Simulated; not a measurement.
# Si47C47N at 3 levels of theory: results, times and hardware

The system is a supercell of composition Si47C47N. A run at the HSE06 level (95 atoms, 1×1×1 shifted k mesh) finished in 41 s, on one NVIDIA H100 GPU and 4 threads of an AMD EPYC 7R13 (Zen 3), building on an earlier run. Every run below took under a minute.

Cell: 95 atoms, edges of 10.718, 10.718 and 10.129 Å, angles of 90°, 90° and 120°, 10.61 Å³ per atom. Single points with forces, computed with an electronic-structure code. Settings: spin-polarised; total moment held. Each one ran with one NVIDIA H100 GPU and 4 threads of an AMD EPYC 7R13 (Zen 3).
- PBE (plane waves to 420 eV with PAW (an earlier set); 2×2×2 shifted mesh; started from an earlier run; also populations, field gradients and analysis of states): 16 s; gap 0.70 eV, largest force 0.057 eV/Å, net moment 1.00 μB
- r²SCAN (plane waves to 500 eV with PAW (an earlier set); 1×1×1 shifted mesh): 4.1 s; gap 1.40 eV, largest force 0.140 eV/Å, net moment 1.00 μB
- HSE06 (plane waves to 420 eV with PAW (an earlier set); 1×1×1 shifted mesh; started from an earlier run; also populations, field gradients and analysis of states): 41 s; gap 2.05 eV, largest force 0.239 eV/Å, net moment 1.00 μB

No ratio to PBE is drawn for r²SCAN or HSE06, since the runs differ in settings.

Times are wall-clock times, each measured once on a shared host, where other jobs can slow it. Other jobs may have used the GPU too. The times of the program are those of a development build of December 2026. With spin, its times can include a search for a lower state. Gaps lie between the cell's highest filled and lowest empty level on the k mesh. The results hold for the settings shown, and need not be converged.
